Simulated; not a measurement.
# What PBE and HSE06 cost for NaYTe2

The system is a crystal of composition NaYTe2. A run at the HSE06 level (4 atoms, 4×4×4 k mesh) finished in 2.0 min, on 2 threads of an Arm Neoverse V1. Every run below took under five minutes.

Cell: 4 atoms, space group P4/mmm, edges of 4.465, 4.465 and 6.101 Å, angles of 90°, 30.41 Å³ per atom. Single points with forces, stress and bands on a path, run with an electronic-structure code. Settings: no spin polarisation. Each one ran with 2 threads of an Arm Neoverse V1.

| Method | Basis | k mesh | Gap (eV) | Pressure (GPa) | Wall time |
| --- | --- | --- | --- | --- | --- |
| PBE | PAW, 420 eV | 6×6×4 | none | 0.3 | 6.6 s |
| r²SCAN | PAW, 500 eV | 6×6×4 | 0.22 | 0.0 | 11 s |
| HSE06 | PAW, 420 eV | 4×4×4 | 0.53 | −0.3 | 2.0 min |
| PBE0 | PAW, 420 eV | 4×4×4 | 1.18 | −0.3 | 2.0 min |

No ratio to PBE is drawn for r²SCAN, HSE06 or PBE0, since the runs differ in settings.

The starting cell is the same as above. Relaxation of cell and atoms, computed with an electronic-structure code. Settings: plane waves to 420 eV with PAW; a 4×4×4 k mesh; no spin polarisation. HSE06 took 3.2 min on 2 threads of an Arm Neoverse V1. Result: relaxed volume 30.24 Å³/atom, gap 0.54 eV.

Starting cell: 4 atoms, space group P4/mmm, edges of 4.470, 4.470 and 6.123 Å, angles of 90°, 30.59 Å³ per atom. Relaxations of cell and atoms, computed with an electronic-structure code. Settings: a 6×6×4 k mesh; no spin polarisation. Each run used 2 threads of an Arm Neoverse V1.

| Method | Basis | Relaxed volume (Å³/atom) | Gap (eV) | Wall time | Notes |
| --- | --- | --- | --- | --- | --- |
| LDA | PAW, 420 eV | 28.23 | none | 16 s | also fields on a grid |
| r²SCAN | PAW, 500 eV | 30.41 | 0.22 | 27 s |  |

No ratio is drawn from the two times, since the runs differ in settings.

The HSE06 (single point) run was launched with `dft run input.yaml --threads 2 --pin off --max-ram 2211MiB --backend cpu --events-out ev --progress --plain --runs-dir out`.

Times are wall-clock times, each measured once on a host shared with other jobs, which makes it rough. The times of the program are those of a development build of December 2026. Gaps are read on the k mesh, which can miss the band edges. The results hold for the settings shown, and need not be converged.
